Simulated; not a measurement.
# Timings for BSi11N16: PBE, HSE06 and more

The system is a supercell of composition BSi11N16 with a charge of −1 per cell. A run at the HSE06 level (28 atoms, 1×1×1 shifted k mesh) took 8.2 s, on 8 threads of an Arm Neoverse V2, building on an earlier run. Every run below took under ten seconds.

Cell: 28 atoms, edges of 7.663, 7.663 and 5.852 Å, angles of 90°, 90° and 120°, 10.63 Å³ per atom. Single points with forces, run with an electronic-structure code. Settings: a 1×1×1 shifted k mesh; no spin polarisation. Each one ran with 8 threads of an Arm Neoverse V2.
- PBE (plane waves to 550 eV with PAW (an earlier set)): 2.4 s; gap 4.96 eV, largest force 0.019 eV/Å
- r²SCAN (plane waves to 500 eV with PAW (an earlier set)): 2.4 s; gap 5.57 eV, largest force 0.302 eV/Å
- HSE06 (plane waves to 420 eV with PAW (an earlier set); started from an earlier run; also populations and analysis of states): 8.2 s; gap 6.46 eV, largest force 0.219 eV/Å

No ratio to PBE is drawn for r²SCAN or HSE06, since the runs differ in settings.

The HSE06 run was launched with `dft run input.yaml --threads 8 --pin off --max-ram 19783MiB --backend cpu --events-out ev --progress --plain --runs-dir out`.

Each time is the wall time of a single run on a host shared with other jobs, which makes it rough. The times of the program are those of a development build of December 2026. Gaps lie between the cell's highest filled and lowest empty level on the k mesh. The 1×1×1 mesh is coarse, and a denser one would cost more. The results hold for the settings shown, and need not be converged.
